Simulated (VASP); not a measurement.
# TaPdH: results and run times by method

The system is a crystal of composition TaPdH. A run at the r²SCAN level (6 atoms, 11×11×5 k mesh) took 4.0 min in VASP, with 1 MPI rank on an Intel Xeon Platinum 8559C (Emerald Rapids). Every run below took under five minutes.

Cell: 6 atoms, space group P4/nmm, edges of 3.063, 3.063 and 7.755 Å, angles of 90°, 12.13 Å³ per atom. Single points with forces and stress, computed with VASP 6.6.1. Settings: plane waves to 520 eV with PAW (H, Pd, Ta_pv); no spin polarisation.

| Method | k mesh | Gap (eV) | Pressure (GPa) | Largest force (eV/Å) | Wall time | Hardware | Notes |
| --- | --- | --- | --- | --- | --- | --- | --- |
| RPBE | 6×6×3 | none | −2.8 | 1.426 | 26 s | 1 MPI rank, Intel Xeon Platinum 8488C (Sapphire Rapids) | also fields on a grid |
| r²SCAN | 11×11×5 | none | −10.2 | 1.500 | 4.0 min | 1 MPI rank, Intel Xeon Platinum 8559C (Emerald Rapids) |  |

No cost ratio is given, since the runs differ in hardware and settings. The forces show that the atoms are well away from equilibrium. The time of r²SCAN includes a first step with PBE, which took 52 s.

Each step of the r²SCAN run was launched with `mpirun -np 1 vasp_std > vasp.out`.

Times are wall-clock times, each measured once on a shared host, where other jobs can slow it. Results belong to these settings; their convergence is not shown here.
